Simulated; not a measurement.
# What BLYP and CCSD(T) cost for CH7InN2O

CH7InN2O (SMILES C[O][In]([NH2])[NH2]) has 12 atoms, and is taken here as neutral and with spin multiplicity 1. A run at the CCSD(T)/def2-TZVPP level (272 basis functions) took 7.2 min, on 4 threads of an Arm Neoverse V1. Every run below took under ten minutes.

Neighbour distances include: In–O 1.99 Å, In–N 2.01 to 2.02 Å, C–O 1.40 Å, N–H 1.01 Å. Single points, run with an electronic-structure code. Settings: core potential. Each one ran with 4 threads of an Arm Neoverse V1.

| Method | Basis | Energy (hartree) | Correlation energy (hartree) | HOMO–LUMO gap (eV) | Dipole (D) | Wall time | Notes |
| --- | --- | --- | --- | --- | --- | --- | --- |
| BLYP-D4 | def2-TZVPP (272 functions) | −417.19670 | – | 3.59 | – | 2.5 s |  |
| revPBE-D4 | def2-TZVPP (272 functions) | −417.29490 | – | 3.71 | – | 2.4 s |  |
| B97M-V | def2-TZVPP (272 functions) | −417.25108 | – | 4.12 | – | 12 s |  |
| r²SCAN-D4 | def2-TZVPP (272 functions) | −417.24372 | – | 4.22 | 2.60 | 6.0 s | also forces |
| HSE06-D4 | def2-TZVPP (272 functions) | −417.02723 | – | 5.25 | – | 3.9 s |  |
| PBE0-D4 | def2-TZVPP (272 functions) | −417.04051 | – | 6.03 | – | 3.6 s |  |
| r²SCANh-D4 | def2-TZVPP (272 functions) | −417.21591 | – | 5.10 | – | 6.0 s |  |
| PBE-QIDH | def2-TZVPP (272 functions) | −416.80186 | – | – | – | 7.5 s | 8 frozen orbitals |
| MP2 | def2-QZVPP (520 functions) | −416.42761 | −1.39348 | – | – | 29 s | 8 frozen orbitals |
| RPA@PBE | def2-TZVPP (272 functions) | −416.70721 | −1.75748 | – | – | 9.5 s | 8 frozen orbitals |
| CCSD(T) | def2-TZVPP (272 functions) | −416.22387 | −1.20309 | – | – | 7.2 min | 8 frozen orbitals |

At the same numerical settings on the same kind of machine, PBE-QIDH/def2-TZVPP took about 3.1 times as long as BLYP-D4/def2-TZVPP, RPA@PBE/def2-TZVPP about 3.9 times and CCSD(T)/def2-TZVPP about 170 times. No ratio to BLYP-D4/def2-TZVPP is drawn for r²SCAN-D4/def2-TZVPP or MP2/def2-QZVPP, since the runs differ in settings.

The CCSD(T)/def2-TZVPP run was launched with `dft run in.yaml --threads 4 --pin off --events-out ev --progress --plain --max-ram 10444MiB`.

Times are wall-clock times, each measured once on a host shared with other jobs, which makes it rough. The times of the program are those of a development build of December 2026. Unless noted, its times include a search for a lower state from other starts. Results belong to these settings; their convergence is not shown here.
